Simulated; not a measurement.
The cost of calculations on Si3H4Te

Si3H4Te (SMILES [SiH]1=[Te]2[SiH2][SiH]12) has 8 atoms, and is taken here as neutral and with spin multiplicity 1. A run at the CCSD(T)/def2-SVP level (100 basis functions) finished in 3.9 s, on 2 threads of an Intel Xeon 6975P-C (Granite Rapids).

Neighbour distances: Si–Te 2.55 to 2.73 Å, Si–Si 2.30 to 2.36 Å, Si–H 1.49 to 1.53 Å. Single points, computed with an electronic-structure code. Settings: core potential. Hardware for each run: 2 threads of an Intel Xeon 6975P-C (Granite Rapids).

Method   Basis                       Energy (hartree)  Correlation energy (hartree)  Wall time  Notes
MP2      def2-TZVPP (232 functions)  −1136.95404       −0.82382                      4.2 s      19 frozen orbitals
CCSD(T)  def2-SVP (100 functions)    −1136.28756       −0.47414                      3.9 s      19 frozen orbitals

No cost ratio is given, since the runs differ in settings.

Another geometry was used too. Neighbour distances: Si–Te 2.50 to 2.83 Å, Si–Si 2.27 to 2.29 Å, Si–H 1.46 to 1.51 Å. Single point, run with an electronic-structure code. Settings: def2-SVP (100 functions); no search from other starts; core potential. r²SCAN-D4 took 0.96 s on 2 threads of an Intel Xeon 6975P-C (Granite Rapids). Result: energy −1138.63292 hartree, HOMO–LUMO gap 2.22 eV.

The CCSD(T)/def2-SVP run was launched with:
    dft run input.yaml --threads 2 --pin off --max-ram 4350MiB --events-out events.jsonl --progress --plain --runs-dir runs

Each time is the wall time of a single run on a host shared with other jobs, which makes it rough. The program was a development build of December 2026, and later builds may differ in speed. Unless noted, its times include a search for a lower state from other starts. Results belong to these settings; their convergence is not shown here.
